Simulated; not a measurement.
# Timings for C21H15N3: PBE and PBE0

C21H15N3 (SMILES c1ccc(-c2nc(-c3ccccc3)nc(-c3ccccc3)n2)cc1) has 39 atoms, and is taken here as neutral and with spin multiplicity 3, which need not be its ground state. A run at the PBE0-D4/def2-TZVP level (834 basis functions) finished in 30 s, on one NVIDIA H100 GPU and 2 threads of an AMD EPYC 7R13 (Zen 3). Every run below took under a minute.

Neighbour distances: C–N 1.34 Å, C–C 1.39 to 1.48 Å, C–H 1.09 Å. Single points, computed with an electronic-structure code. Settings: def2-TZVP (834 functions); unrestricted; no search from other starts; density fitting. Each run used one NVIDIA H100 GPU and 2 threads of an AMD EPYC 7R13 (Zen 3).
- PBE-D4 (started from an earlier run): 45 s; energy −972.62019 hartree
- PBE0-D4: 30 s; energy −972.66869 hartree

No ratio is drawn from the two times, since the runs differ in settings.

The PBE0-D4 run was launched with `dft run in.yaml --threads 2 --pin off --events-out ev --progress --plain --max-ram 32768MiB --backend cuda --devices 0, --max-vram 18GiB`.

Times are wall-clock times, each measured once on a shared host, where other jobs can slow it. Other jobs may have used the GPU too. The program was a development build of December 2026, and later builds may differ in speed. The results hold for the settings shown, and need not be converged.
